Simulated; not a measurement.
# How long does CCSD(T) take for C4H9ClO2S?

C4H9ClO2S (SMILES CC(C)CS(=O)(=O)Cl) has 17 atoms, and is taken here as neutral and with spin multiplicity 1. A run at the CCSD(T)/def2-SVP level (165 basis functions) needed 74 s, on 4 threads of an Arm Neoverse V1.

Neighbour distances include: S–Cl 2.14 Å, S–O 1.46 Å, C–S 1.81 Å, C–C 1.53 Å. Single points, computed with an electronic-structure code. Each run used 4 threads of an Arm Neoverse V1.

| Method | Basis | Energy (hartree) | Correlation energy (hartree) | Wall time | Notes |
| --- | --- | --- | --- | --- | --- |
| MP2 | def2-TZVPP (396 functions) | −1165.14418 | −1.56830 | 20 s | 16 frozen orbitals |
| CCSD(T) | def2-SVP (165 functions) | −1164.20810 | −1.34447 | 74 s | 16 frozen orbitals |

No ratio is drawn from the two times, since the runs differ in settings.

Another geometry was used too. Neighbour distances include: S–Cl 2.04 Å, S–O 1.43 Å, C–S 1.81 Å, C–C 1.52 to 1.53 Å. Single point, computed with an electronic-structure code. Settings: def2-SVP (165 functions); no search from other starts. r²SCAN-D4 took 3.6 s on 4 threads of an Arm Neoverse V1. Result: energy −1165.90755 hartree.

The CCSD(T)/def2-SVP run was launched with `dft run input.yaml --threads 4 --pin off --max-ram 7830MiB --events-out events.jsonl --progress --plain --runs-dir runs`.

Each time is the wall time of a single run on a host shared with other jobs, which makes it rough. The times of the program are those of a development build of December 2026. Unless noted, its times include a search for a lower state from other starts. The results hold for the settings shown, and need not be converged.
